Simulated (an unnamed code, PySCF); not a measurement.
# What r²SCAN cost for C2H11NSi2

C2H11NSi2 (SMILES CCN[SiH2][SiH3]) has 16 atoms, and is taken here as neutral and with spin multiplicity 1. An NMR calculation at the B97-2/pcSseg-2 level (348 basis functions) finished in PySCF.

Neighbour distances include: Si–Si 2.30 Å, Si–N 1.72 Å, C–N 1.44 Å, C–C 1.53 Å. Single points, computed with the unnamed code. Each one ran with 4 threads of an Arm Neoverse V1.

| Method | Basis | Energy (hartree) | Wall time | Notes |
| --- | --- | --- | --- | --- |
| r²SCAN-D4 | def2-SVP (133 functions) | −716.14705 | 2.1 s | no search from other starts |
| HF | STO-3G (44 functions) | −706.19143 | 0.16 s |  |

No ratio is drawn from the two times, since the runs differ in settings.

Another geometry was used too. Neighbour distances include: Si–Si 2.35 Å, Si–N 1.74 Å, C–N 1.45 Å, C–C 1.52 Å. NMR calculation, run with PySCF 2.14.0 (with in-house routines). Settings: pcSseg-2 (348 functions); density fitting; B97-2. Result: mean C shielding 149.6 ppm, mean H shielding 28.68 ppm, HOMO–LUMO gap 6.47 eV.

The r²SCAN-D4/def2-SVP run was launched with `dft run input.yaml --threads 4 --pin off --max-ram 7830MiB --events-out events.jsonl --progress --plain --runs-dir runs`.

Times are wall-clock times, each measured once on a host shared with other jobs, which makes it rough. The unnamed code was a development build of December 2026, and later builds may differ in speed. Unless noted, its times include a search for a lower state from other starts. Results belong to these settings; their convergence is not shown here.
